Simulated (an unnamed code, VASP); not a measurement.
# Li2S: results and run times by method

The system is a periodic cell of composition Li2S. A run at the r²SCAN level (24 atoms, 2×2×2 k mesh) finished in 28 min in VASP, with 1 MPI rank on an Intel Xeon 6975P-C (Granite Rapids).

Cell: 24 atoms, space group Fm-3m, edges of 8.069 Å, angles of 60°, 15.48 Å³ per atom. Single point with forces and stress, computed with the unnamed code. Settings: plane waves to 420 eV with PAW; a 3×3×3 k mesh; no spin polarisation; PBE. Result: gap 3.39 eV, pressure 0.0 GPa.

Another cell: 24 atoms, space group P1, edges of 8.048 Å, angles of 60°, 15.36 Å³ per atom. Single point with forces, stress and fields on a grid, run with VASP 6.6.1. Settings: plane waves to 720 eV with PAW (Li_sv, S); a 2×2×2 k mesh; no spin polarisation. r²SCAN took 28 min with 1 MPI rank on an Intel Xeon 6975P-C (Granite Rapids). Result: gap 3.52 eV, pressure 1.8 GPa, largest force 1.127 eV/Å.

The forces show that the atoms are well away from equilibrium. The time of r²SCAN includes a first step with PBE, which took 5.1 min. A busy host probably lengthened the run of r²SCAN.

Each step of the r²SCAN run was launched with `mpirun -np 1 vasp_std > vasp.out`.

Each time is the wall time of a single run on a host shared with other jobs, which makes it rough. Gaps are read on the k mesh, which can miss the band edges. The results hold for the settings shown, and need not be converged.
